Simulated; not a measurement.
# Ga32N33 at 2 levels of theory: results, times and hardware

The system is a supercell of composition Ga32N33 with a charge of −2 per cell. A run at the HSE06 level (65 atoms, 1×1×1 shifted k mesh) needed 53 s, on one NVIDIA GB300 GPU and 8 threads of an Arm Neoverse V2. Every run below took under a minute.

Cell: 65 atoms, edges of 8.996 Å, angles of 90°, 11.20 Å³ per atom. Single point with forces, populations and analysis of states, computed with an electronic-structure code. Settings: plane waves to 420 eV with PAW; a 1×1×1 shifted k mesh; spin-polarised; symmetry off. HSE06 took 53 s on one NVIDIA GB300 GPU and 8 threads of an Arm Neoverse V2. Result: gap 0.37 eV, largest force 0.194 eV/Å, net moment 1.00 μB.

At one k point in this cell, the results of HSE06 may be off.

Starting cell: 65 atoms, edges of 8.996 Å, angles of 90°, 11.20 Å³ per atom. Its atoms' positions may differ from those above. Relaxation of the atoms, computed with an electronic-structure code. Further output: populations. Settings: plane waves to 420 eV with PAW; a 1×1×1 shifted k mesh; spin-polarised; symmetry off. PBEsol took 11 s on one NVIDIA GB300 GPU and 8 threads of an Arm Neoverse V2. Result: gap 0.04 eV, net moment 0.80 μB.

The HSE06 run was launched with `dft run in.yaml --threads 8 --pin off --max-ram 118750MiB --runs-dir r --events-out ev --progress --plain --backend cuda --devices 0,`.

Times are wall-clock times, each measured once on a shared host, where other jobs can slow it. Other jobs may have used the GPU too. The program was a development build of December 2026, and later builds may differ in speed. With spin, its times can include a search for a lower state. Gaps lie between the cell's highest filled and lowest empty level on the k mesh. The 1×1×1 mesh is coarse, and a denser one would cost more. Results belong to these settings; their convergence is not shown here.
